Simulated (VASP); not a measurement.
# LaPd3 (Pm-3m) in VASP: elastic constants with LDA

Aim: the elastic constants of LaPd3 with LDA.

Everything below comes from runs of VASP 6.6.1. Logs are shortened: lines on timing, memory, paths and dates and some standing lists are left out, and cuts for length are marked.

**1. The cell of the first run**

Symmetry: Pm-3m, No. 221, cubic system. The conventional cell has a = 4.203 Å, b = 4.203 Å, c = 4.203 Å, α = 90.00°, β = 90.00°, γ = 90.00°. La (site symmetry m-3m) has 12 Pd at 2.97 Å within 3.9 Å. Pd (site symmetry 4/mmm) has 4 La at 2.97 Å and 8 Pd at 2.97 Å within 3.9 Å. Pd (site symmetry 4/mmm) has 4 La at 2.97 Å and 8 Pd at 2.97 Å within 3.9 Å.

**2. Elastic constants, LDA**

INCAR reads:

```
ALGO = Normal
EDIFF = 1E-8
ENCUT = 500
GGA_COMPAT = F
IBRION = 6
ISIF = 3
ISMEAR = -1
KPAR = 4
LASPH = T
LCHARG = F
LMAXMIX = 6
LREAL = F
LWAVE = F
NBANDS = 51
NELM = 200
NFREE = 2
NSW = 1
POTIM = 0.015
PREC = Accurate
SIGMA = 0.05
```

KPOINTS reads:

```
k-points
0
Gamma
  3 6 6
```

POSCAR reads:

```
LaPd3
1.0
    8.4053240000      0.0000000000      0.0000000000
    0.0000000000      4.2026620000      0.0000000000
    0.0000000000      0.0000000000      4.2026620000
La Pd
2 6
Direct
    0.0000000000      0.0000000000      0.0000000000
    0.5000000000      0.0000000000      0.0000000000
    0.2500000000      0.0000000000      0.5000000000
    0.0000000000      0.5000000000      0.5000000000
    0.2500000000      0.5000000000      0.0000000000
    0.7500000000      0.0000000000      0.5000000000
    0.5000000000      0.5000000000      0.5000000000
    0.7500000000      0.5000000000      0.0000000000
```

Potentials or basis: VASP PAW LDA potentials, release 64 (La, Pd).

The run is started by

```bash
$ cat potpaw_LDA.64/La/POTCAR potpaw_LDA.64/Pd/POTCAR > POTCAR
$ mpirun -np 4 vasp_std > vasp.out
```

OUTCAR:

```text
EDIFF = 1E-8
   ENCUT = 500
   IBRION = 6
   ISIF = 3
   ISMEAR = -1
   LASPH = T
   LREAL = F
   NELM = 200
   NFREE = 2
   NSW = 1
   POTIM = 0.015
   PREC = Accurate

 ion  position               nearest neighbor table
   1  0.000  0.000  0.000-   3 2.97   4 2.97   5 2.97   6 2.97   8 2.97   3 2.97   4 2.97   6 2.97
                             4 2.97   5 2.97   8 2.97   4 2.97
   2  0.500  0.000  0.000-   3 2.97   5 2.97   6 2.97   7 2.97   8 2.97   3 2.97   6 2.97   7 2.97
                             5 2.97   7 2.97   8 2.97   7 2.97
   3  0.250  0.000  0.500-   1 2.97   2 2.97   4 2.97   5 2.97   7 2.97   1 2.97   2 2.97   5 2.97
                             4 2.97   5 2.97   7 2.97   5 2.97
   4  0.000  0.500  0.500-   1 2.97   3 2.97   5 2.97   6 2.97   8 2.97   1 2.97   5 2.97   8 2.97
                             1 2.97   3 2.97   6 2.97   1 2.97
   5  0.250  0.500  0.000-   1 2.97   2 2.97   3 2.97   4 2.97   7 2.97   3 2.97   4 2.97   7 2.97
                             1 2.97   2 2.97   3 2.97   3 2.97
   6  0.750  0.000  0.500-   1 2.97   2 2.97   4 2.97   7 2.97   8 2.97   1 2.97   2 2.97   8 2.97
                             4 2.97   7 2.97   8 2.97   8 2.97
   7  0.500  0.500  0.500-   2 2.97   3 2.97   5 2.97   6 2.97   8 2.97   2 2.97   5 2.97   8 2.97
                             2 2.97   3 2.97   6 2.97   2 2.97
   8  0.750  0.500  0.000-   1 2.97   2 2.97   4 2.97   6 2.97   7 2.97   4 2.97   6 2.97   7 2.97
                             1 2.97   2 2.97   6 2.97   6 2.97

  LATTYP: Found a simple tetragonal cell.
 ALAT       =     4.2026620000
 C/A-ratio  =     2.0000000000

  Lattice vectors:

 A1 = (   0.0000000000,   4.2026620000,   0.0000000000)
 A2 = (   0.0000000000,   0.0000000000,   4.2026620000)
 A3 = (   8.4053240000,   0.0000000000,   0.0000000000)

Analysis of symmetry for initial positions (statically):
=====================================================================
 Subroutine PRICEL returns following result:

  LATTYP: Found a simple cubic cell.
 ALAT       =     4.2026620000

  Lattice vectors:

 A1 = (   4.2026620000,   0.0000000000,   0.0000000000)
 A2 = (   0.0000000000,   4.2026620000,   0.0000000000)
 A3 = (   0.0000000000,   0.0000000000,   4.2026620000)

   2 primitive cells build up your supercell.

 Routine SETGRP: Setting up the symmetry group for a
 simple tetragonal supercell.

 Subroutine GETGRP returns: Found 16 space group operations
 (whereof 16 operations were pure point group operations)
 out of a pool of 16 trial point group operations.

The static configuration has the point symmetry D_4h.

Analysis of symmetry for dynamics (positions and initial velocities):
=====================================================================
 Subroutine PRICEL returns following result:

  LATTYP: Found a simple cubic cell.
 ALAT       =     4.2026620000

  Lattice vectors:

 A1 = (   4.2026620000,   0.0000000000,   0.0000000000)
 A2 = (   0.0000000000,   4.2026620000,   0.0000000000)
 A3 = (   0.0000000000,   0.0000000000,   4.2026620000)

   2 primitive cells build up your supercell.

 Routine SETGRP: Setting up the symmetry group for a
 simple tetragonal supercell.

 Subroutine GETGRP returns: Found 16 space group operations
 (whereof 16 operations were pure point group operations)
 out of a pool of 16 trial point group operations.

The dynamic configuration has the point symmetry D_4h.

 Subroutine INISYM returns: Found 16 space group operations
[... 148 lines left out ...]

  FORCE on cell =-STRESS in cart. coord.  units (eV):
  Direction    XX          YY          ZZ          XY          YZ          ZX
  --------------------------------------------------------------------------------------
  -------------------------------------------------------------------------------------
  Total       -7.0784608     -7.0784335     -7.0784335      0.0000000      0.0000000      0.0000000
  in kB      -76.3916740    -76.3913797    -76.3913797      0.0000000      0.0000000      0.0000000
  external PRESSURE =     -76.3914778 kB  Pullay stress =       0.0000000 kB
[... 107 lines left out ...]
  FREE ENERGIE OF THE ION-ELECTRON SYSTEM (eV)
  ---------------------------------------------------
  free  energy   TOTEN  =       -56.2672900808 eV

  energy  without entropy=      -56.2218927896  energy(sigma->0) =      -56.24459144

[... ionic steps 4 to 24 ...]

--------------------------------------- Ionic step       25  -------------------------------------------

 number of electron      82.0000025 magnetization

------------------------ aborting loop because EDIFF is reached ----------------------------------------
[... 79 lines left out ...]
--------------------------------------- Ionic step       27  -------------------------------------------

 number of electron      82.0000025 magnetization

 Free energy of the ion-electron system (eV)
  ---------------------------------------------------
  ext. energy  EPLUGINS =         0.00000000
  ---------------------------------------------------
  free energy    TOTEN  =       -56.17554933 eV

  energy without entropy =      -56.12996702  energy(sigma->0) =      -56.15275818

 E-fermi :   9.3535     XC(G=0): -12.3738

 val. band max:        9.2999380215   @ k =   0.0000   0.3333   0.0000
 cond. band min:       9.3965026660   @ k =   0.3333   0.3333   0.1667
 fundamental gap:      0.0965646445
 Fermi energy:         9.3534898586

 k-point     1 :       0.0000    0.0000    0.0000
  band No.  band energies     occupation
      1     -22.0610      2.00000
      2     -22.0302      2.00000
      3      -6.3889      2.00000
      4      -5.9362      2.00000
      5      -5.9362      2.00000
      6      -5.8837      2.00000
[... 1285 lines left out ...]
     50      12.4451      0.00000
     51      12.4679      0.00000

 [... further k-points ...]
[... 5 lines left out ...]
  --------------------------------------------------------------------------------------
  -------------------------------------------------------------------------------------
  Total       -7.0761030     -7.0756458     -7.0765270      0.0000000      0.0000000      0.0000000
  in kB      -76.3662284    -76.3612945    -76.3708044      0.0000000      0.0000000      0.0000000
  external PRESSURE =     -76.3661091 kB  Pullay stress =       0.0000000 kB
[... 23 lines left out ...]
  FREE ENERGIE OF THE ION-ELECTRON SYSTEM (eV)
  ---------------------------------------------------
  free  energy   TOTEN  =       -56.1755493274 eV

  energy  without entropy=      -56.1299670238  energy(sigma->0) =      -56.15275818

 INTERNAL STRAIN TENSORS FROM STRAINED CELLS
 ============================================

 INTERNAL STRAIN TENSOR FOR ION    1 for displacements in x,y,z  (eV/Angst):
          X           Y           Z          XY          YZ          ZX
  --------------------------------------------------------------------------------
  x    -0.00000     0.00000     0.00000     0.00000     0.00000    -0.00000
  y     0.00000     0.00000    -0.00000     0.00000     0.00000     0.00000
  z    -0.00000    -0.00000    -0.00000     0.00000     0.00000     0.00000

 INTERNAL STRAIN TENSORS FROM DISPLACED ATOMS
 ============================================

 INTERNAL STRAIN TENSOR FOR ION    1 for displacements in x,y,z  (eV/Angst):
          X           Y           Z          XY          YZ          ZX
  --------------------------------------------------------------------------------
  x     0.00000     0.00000     0.00000     0.00000     0.00000     0.00000
  y     0.00000     0.00000     0.00000     0.00000     0.00000     0.00000
  z     0.00000     0.00000     0.00000     0.00000     0.00000     0.00000

 INTERNAL STRAIN TENSOR FOR ION    8 for displacements in x,y,z  (eV/Angst):
          X           Y           Z          XY          YZ          ZX
  --------------------------------------------------------------------------------
  x     0.00000     0.00000     0.00000     0.00000     0.00000     0.00000
  y     0.00000     0.00000     0.00000     0.00000     0.00000     0.00000
  z     0.00000     0.00000     0.00000     0.00000     0.00000     0.00000

 Eigenvectors and eigenvalues of the dynamical matrix
 ----------------------------------------------------

   1 f  =    4.416401 THz    27.749066 2PiTHz  147.315284 cm-1    18.264759 meV
             X         Y         Z           dx          dy          dz
      0.000000  0.000000  0.000000    -0.706815    0.000000   -0.000000
      4.202662  0.000000  0.000000     0.706815   -0.000000    0.000000
      2.101331  0.000000  2.101331    -0.000000    0.000000   -0.000000
      0.000000  2.101331  2.101331    -0.020316    0.000000    0.000000
      2.101331  2.101331  0.000000    -0.000000   -0.000000   -0.000000
      6.303993  0.000000  2.101331    -0.000000    0.000000    0.000000
      4.202662  2.101331  2.101331     0.020316    0.000000   -0.000000
      6.303993  2.101331  0.000000    -0.000000   -0.000000    0.000000
[... 243 lines left out ...]
  24 f/i=    0.003474 THz     0.021825 2PiTHz    0.115864 cm-1     0.014365 meV
             X         Y         Z           dx          dy          dz
      0.000000  0.000000  0.000000     0.000000    0.380318    0.080413
      4.202662  0.000000  0.000000     0.000000    0.380318    0.080413
      2.101331  0.000000  2.101331     0.000000    0.334088    0.070479
      0.000000  2.101331  2.101331     0.000000    0.333521    0.070519
      2.101331  2.101331  0.000000     0.000000    0.333332    0.070639
      6.303993  0.000000  2.101331     0.000000    0.334088    0.070479
      4.202662  2.101331  2.101331     0.000000    0.333521    0.070519
      6.303993  2.101331  0.000000     0.000000    0.333332    0.070639

--------------------------------------------------------------------------------------------------------

 ELASTIC MODULI CONTR FROM IONIC RELAXATION (kBar)
 Direction    XX          YY          ZZ          XY          YZ          ZX
 --------------------------------------------------------------------------------
 XX           0.0000      0.0000      0.0000      0.0000      0.0000      0.0000
 YY           0.0000      0.0000      0.0000      0.0000      0.0000      0.0000
 ZZ           0.0000      0.0000      0.0000      0.0000      0.0000      0.0000
 XY           0.0000      0.0000      0.0000      0.0000      0.0000      0.0000
 YZ           0.0000      0.0000      0.0000      0.0000      0.0000      0.0000
 ZX           0.0000      0.0000      0.0000      0.0000      0.0000      0.0000
 --------------------------------------------------------------------------------

 TOTAL ELASTIC MODULI (kBar)
 Direction    XX          YY          ZZ          XY          YZ          ZX
 --------------------------------------------------------------------------------
 XX        1479.8519    925.8208    925.8208     -0.0000      0.0000      0.0000
 YY         925.8208   1479.9702    925.8927      0.0000      0.0000      0.0000
 ZZ         925.8208    925.8927   1479.9702      0.0000      0.0000      0.0000
 XY          -0.0000      0.0000      0.0000    432.5359      0.0000      0.0000
 YZ           0.0000      0.0000      0.0000      0.0000    432.5948      0.0000
 ZX           0.0000      0.0000      0.0000      0.0000      0.0000    432.5359
 --------------------------------------------------------------------------------
```

Run time: 27 min. Hardware: 4 MPI ranks of AMD EPYC 7R43 (Zen 3), shared host; peak memory 0.51 GiB.

Results:

| Property | Result |
| --- | --- |
| Elastic constants C11, C12, C44 | 140, 85, 43 GPa |
| Voigt bulk modulus | 103 GPa |
| Highest phonon frequency at Γ | 147 cm⁻¹ |

Phonon frequencies in cm⁻¹ (negative: imaginary):
| q point | frequencies |
| --- | --- |
| (0.000, 0.000, 0.000) | 0 0 0 59 59 73 73 85 85 85 87 103 110 110 110 110 110 117 125 125 139 139 139 147 |

Elastic tensor in Voigt notation (GPa, in the Cartesian axes of the cell as first typed):
```
140  85  85   0   0   0
 85 140  85   0   0   0
 85  85 140   0   0   0
  0   0   0  43   0   0
  0   0   0   0  43   0
  0   0   0   0   0  43
```

Clamped-ion elastic tensor (GPa):
```
140  85  85   0   0   0
 85 140  85   0   0   0
 85  85 140   0   0   0
  0   0   0  43   0   0
  0   0   0   0  43   0
  0   0   0   0   0  43
```

Pressure term: the cell is under a tension of 7.6 GPa (a pressure of −7.6 GPa), the mean of the first three numbers on the first "in kB" line of OUTCAR. With IBRION = 6, VASP's tables follow a convention in which the nine constants of the upper-left block (C11, C12, …, C33) lack the cell's pressure, while stability, moduli and sound speeds follow from the slopes of stress against strain, which include it. So 7.6 GPa was taken from those nine, and the others, such as C44, are unchanged. That makes C11 140 GPa in place of 148, and the Voigt bulk modulus 103 GPa in place of 111. The table in the OUTCAR excerpt is as VASP printed it.

Caveat: the cell is under stress, which shifts elastic constants; spin-orbit coupling is left out, which moves the levels of the heavy elements.
